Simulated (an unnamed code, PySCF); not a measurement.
What LDA and CCSD(T) cost for C4H10S

C4H10S (SMILES CCCSC) has 15 atoms, and is taken here as neutral and with spin multiplicity 1. A run at the CCSD(T)/def2-TZVPP level (306 basis functions) needed 4.8 min in the unnamed code, on 4 threads of an Intel Xeon.

Neighbour distances: C–S 1.80 to 1.81 Å, C–C 1.52 Å, C–H 1.09 to 1.10 Å. Single points, computed with the unnamed code. Hardware for each run: 4 threads of an Intel Xeon.

Method      Basis                       Energy (hartree)  Correlation energy (hartree)  HOMO–LUMO gap (eV)  Dipole (D)  Wall time  Notes
LDA         def2-TZVPP (306 functions)  −553.81977        –                             5.07                –           2.2 s
BLYP-D4     def2-TZVPP (306 functions)  −556.62958        –                             5.04                –           3.1 s
B97M-V      def2-TZVPP (306 functions)  −556.61466        –                             5.67                –           8.5 s
r²SCAN-D4   def2-TZVPP (306 functions)  −556.58364        –                             5.77                1.65        5.5 s      also forces
HSE06-D4    def2-TZVPP (306 functions)  −556.36523        –                             6.47                –           4.8 s
PBE0-D4     def2-TZVPP (306 functions)  −556.38375        –                             7.24                –           4.3 s
r²SCAN0-D4  def2-TZVPP (306 functions)  −556.56947        –                             7.72                –           6.0 s
B2PLYP      def2-TZVPP (306 functions)  −556.42571        –                             –                   –           11 s       9 frozen orbitals
MP2         def2-QZVPP (598 functions)  −555.86300        −0.94910                      –                   –           47 s       9 frozen orbitals
RPA@PBE     def2-TZVPP (306 functions)  −556.35408        −1.51034                      –                   –           7.5 s      9 frozen orbitals
CCSD(T)     def2-TZVPP (306 functions)  −555.88495        −0.99000                      –                   –           4.8 min    9 frozen orbitals

On like hardware and at like settings, B2PLYP/def2-TZVPP took about 4.8 times as long as LDA/def2-TZVPP, RPA@PBE/def2-TZVPP about 3.5 times and CCSD(T)/def2-TZVPP about 130 times. No ratio to LDA/def2-TZVPP is drawn for r²SCAN-D4/def2-TZVPP or MP2/def2-QZVPP, since the runs differ in settings.

Another geometry was used too. Neighbour distances: C–S 1.82 Å, C–C 1.52 Å, C–H 1.08 to 1.09 Å. TDDFT calculations with polarisability, computed with PySCF 2.14.0 (with in-house routines). Settings: density fitting. Each run used 1 thread of an AMD EPYC 9R45 (Zen 5).

Method  Basis                      Lowest singlet excitation (eV)  HOMO–LUMO gap (eV)  Notes
OLYP    6-31G* (94 functions)      5.63                            5.43                3 singlets
PBE0    def2-SVPD (187 functions)  5.42                            6.86                6 singlets and 2 triplets; also fields on a grid

The CCSD(T)/def2-TZVPP run was launched with:
    dft run in.yaml --threads 4 --pin off --events-out ev --progress --plain --max-ram 10444MiB

Each time is the wall time of a single run on a host shared with other jobs, which makes it rough. The times of the unnamed code are those of a development build of December 2026. Unless noted, its times include a search for a lower state from other starts. The results hold for the settings shown, and need not be converged.
